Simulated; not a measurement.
Zn12PS11: results and run times by method

The system is a supercell of composition Zn12PS11 with a charge of +1 per cell. A run at the HSE06 level (24 atoms, 1×1×1 shifted k mesh) finished in 11 s, on one NVIDIA H100 GPU and 4 threads of an AMD EPYC 7R13 (Zen 3).

Cell: 24 atoms, edges of 7.575, 7.575 and 11.362 Å, angles of 60°, 19.21 Å³ per atom. Single points with forces, populations and analysis of states, computed with an electronic-structure code. Settings: a 1×1×1 shifted k mesh; spin-polarised; symmetry off.

Method  Basis        Gap (eV)  Largest force (eV/Å)  Net moment (μB)  Wall time  Hardware
r²SCAN  PAW, 500 eV  0.37      0.130                 2.00             40 s       4 threads, AMD EPYC 7R13 (Zen 3)
HSE06   PAW, 420 eV  –         0.456                 –                11 s       1 × NVIDIA H100 + 4 threads, AMD EPYC 7R13 (Zen 3)

No ratio is drawn from the two times, since the runs differ in hardware and settings. At one k point in this cell, the results of HSE06 may be off.

The HSE06 run was launched with:
    dft run in.yaml --threads 4 --pin off --max-ram 42750MiB --runs-dir r --events-out ev --progress --plain --backend cuda --devices 0, --max-vram 37GiB

Times are wall-clock times, each measured once on a shared host, where other jobs can slow it. Other jobs may have used the GPU too. The times of the program are those of a development build of December 2026. With spin, its times can include a search for a lower state. Gaps lie between the cell's highest filled and lowest empty level on the k mesh. The 1×1×1 mesh is coarse, and a denser one would cost more. The results hold for the settings shown, and need not be converged.
